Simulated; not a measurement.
Timings for Si3H3Br: HF and r²SCAN

Si3H3Br (SMILES [SiH]#[Si][SiH2]Br) has 7 atoms, and is taken here as neutral and with spin multiplicity 1. A run at the r²SCAN-D4/def2-SVP level (101 basis functions) finished in 7.5 s, on 1 thread of an AMD EPYC (Zen 3). Every run below took under ten seconds.

Neighbour distances: Si–Br 2.31 Å, Si–Si 2.27 to 2.29 Å, Si–H 1.47 to 1.51 Å. Single points, run with an electronic-structure code. Each run used 1 thread of an AMD EPYC (Zen 3).

Method     Basis                     Energy (hartree)  HOMO–LUMO gap (eV)  Wall time  Notes
r²SCAN-D4  def2-SVP (101 functions)  −3443.69450       1.42                7.5 s      no search from other starts
HF         STO-3G (48 functions)     −3403.12613       –                   1.4 s

No cost ratio is given, since the runs differ in settings.

The r²SCAN-D4/def2-SVP run was launched with:
    dft run input.yaml --threads 1 --pin off --max-ram 2610MiB --events-out events.jsonl --progress --plain --runs-dir runs

Times are wall-clock times, each measured once on a shared host, where other jobs can slow it. The program was a development build of December 2026, and later builds may differ in speed. Unless noted, its times include a search for a lower state from other starts. Results belong to these settings; their convergence is not shown here.
